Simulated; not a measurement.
# How long does CCSD(T) take for Li3N2?

Li3N2 has 5 atoms, and is taken here as neutral and with spin multiplicity 2. A run at the CCSD(T)/def2-TZVPPD level (140 basis functions) took 42 s, on 4 threads of an Arm Neoverse V2, building on an earlier run. Every run below took under a minute.

Neighbour distances: N–N 1.23 Å, Li–N 1.80 to 1.89 Å, Li–Li 2.97 Å. Single points, computed with an electronic-structure code. Settings: unrestricted. Hardware for each run: 4 threads of an Arm Neoverse V2.
- PBE-D4 (def2-TZVPD, 125 functions; no search from other starts; started from an earlier run): 2.6 s; energy −131.92089 hartree
- r²SCAN-D4 (def2-TZVPD, 125 functions; no search from other starts; started from an earlier run): 4.1 s; energy −132.03050 hartree
- PBE0-D4 (def2-TZVPD, 125 functions): 5.5 s; energy −131.92113 hartree
- CCSD(T) (def2-TZVPPD, 140 functions; 2 frozen orbitals; no search from other starts; started from an earlier run): 42 s; energy −131.84350 hartree, correlation energy −0.55764 hartree

No ratio to PBE-D4/def2-TZVPD is drawn for r²SCAN-D4/def2-TZVPD, PBE0-D4/def2-TZVPD or CCSD(T)/def2-TZVPPD, because of different settings or a start from an earlier run. ⟨S²⟩ of the unrestricted determinant reaches 1.15, against 0.75 for a pure spin state. The T1 diagnostic reaches 0.068, so coupled cluster is less dependable here than usual.

The CCSD(T)/def2-TZVPPD run was launched with `dft run in.yaml --threads 4 --pin off --events-out ev --progress --plain --max-ram 3916MiB`.

Each time is the wall time of a single run on a host shared with other jobs, which makes it rough. The program was a development build of December 2026, and later builds may differ in speed. Unless noted, its times include a search for a lower state from other starts. The results hold for the settings shown, and need not be converged.
